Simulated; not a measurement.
# What BLYP and HSE06 cost for ThGa2

The system is a crystal of composition ThGa2. A relaxation at fixed volume at the HSE06 level (3 atoms, 6×6×6 k mesh) finished in 62 s, on 4 threads of an Intel Xeon 6975P-C (Granite Rapids). Every run below took under five minutes.

Starting cell: 3 atoms, space group P6/mmm, edges of 4.264, 4.264 and 4.222 Å, angles of 90°, 90° and 120°, 22.17 Å³ per atom. Relaxations at fixed volume, computed with an electronic-structure code. Settings: an 8×8×6 k mesh; no spin polarisation. Each one ran with 4 threads of an Arm Neoverse V2.
- BLYP-D3(BJ) (plane waves to 420 eV with PAW): 3.4 s; no gap
- revPBE-D3(BJ) (plane waves to 420 eV with PAW): 3.4 s; no gap
- r²SCAN-D4 (plane waves to 500 eV with PAW): 11 s; no gap

No ratio to BLYP-D3(BJ) is drawn for r²SCAN-D4, since the runs differ in settings.

Starting cell: 3 atoms, space group P6/mmm, edges of 4.262, 4.262 and 4.238 Å, angles of 90°, 90° and 120°, 22.22 Å³ per atom. Relaxation at fixed volume, computed with an electronic-structure code. Settings: plane waves to 420 eV with PAW; a 6×6×6 k mesh; no spin polarisation. HSE06 took 62 s on 4 threads of an Intel Xeon 6975P-C (Granite Rapids). Result: no gap.

The HSE06 run was launched with `dft run input.yaml --threads 4 --pin off --max-ram 8192MiB --backend cpu --events-out ev --progress --plain --runs-dir out`.

Each time is the wall time of a single run on a host shared with other jobs, which makes it rough. The times of the program are those of a development build of December 2026. The results hold for the settings shown, and need not be converged.
